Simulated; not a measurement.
# CH6BOSi at 2 levels of theory: results, times and hardware

CH6BOSi has 10 atoms, and is taken here with a charge of +1 and with spin multiplicity 1. A run at the ωB97/def2-SVPD level (135 basis functions) needed 3.9 s, on 4 threads of an Arm Neoverse N1. Every run below took under ten seconds.

Neighbour distances include: Si–O 1.67 Å, B–O 1.34 Å, B–C 1.56 Å, Si–H 1.48 Å. Single points, computed with an electronic-structure code. Each one ran with 4 threads of an Arm Neoverse N1.
- BLYP-D3(BJ) (aug-cc-pVTZ, 326 functions; also forces): 6.5 s; energy −431.05310 hartree
- ωB97 (def2-SVPD, 135 functions; density fitting): 3.9 s; energy −430.79111 hartree

No cost ratio is given, since the runs differ in settings.

The ωB97/def2-SVPD run was launched with `dft run in.yaml --threads 4 --pin off --events-out ev --progress --plain --max-ram 10444MiB`.

Each time is the wall time of a single run on a host shared with other jobs, which makes it rough. The times of the program are those of a development build of December 2026. Unless noted, its times include a search for a lower state from other starts. The results hold for the settings shown, and need not be converged.
